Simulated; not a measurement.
# CHClFSi2: results and run times by method

CHClFSi2 (SMILES F[Si]1=[Si]C1Cl) has 6 atoms, and is taken here as neutral and with spin multiplicity 2. A run at the r²SCAN-D4/def2-SVP level (87 basis functions) finished in 6.0 s, on 2 threads of an Arm Neoverse V2. Every run below took under ten seconds.

Neighbour distances include: Si–Si 2.38 Å, C–Cl 1.80 Å, Si–F 1.68 Å, Si–C 1.93 to 1.98 Å. Single points, run with an electronic-structure code. Settings: unrestricted. Each one ran with 2 threads of an Arm Neoverse V2.

| Method | Basis | Energy (hartree) | Wall time | Notes |
| --- | --- | --- | --- | --- |
| r²SCAN-D4 | def2-SVP (87 functions) | −1177.07643 | 6.0 s | no search from other starts |
| HF | STO-3G (38 functions) | −1161.69960 | 0.93 s |  |

No cost ratio is given, since the runs differ in settings.

The r²SCAN-D4/def2-SVP run was launched with `dft run input.yaml --threads 2 --pin off --max-ram 4350MiB --events-out events.jsonl --progress --plain --runs-dir runs`.

Times are wall-clock times, each measured once on a host shared with other jobs, which makes it rough. The times of the program are those of a development build of December 2026. Unless noted, its times include a search for a lower state from other starts. The results hold for the settings shown, and need not be converged.
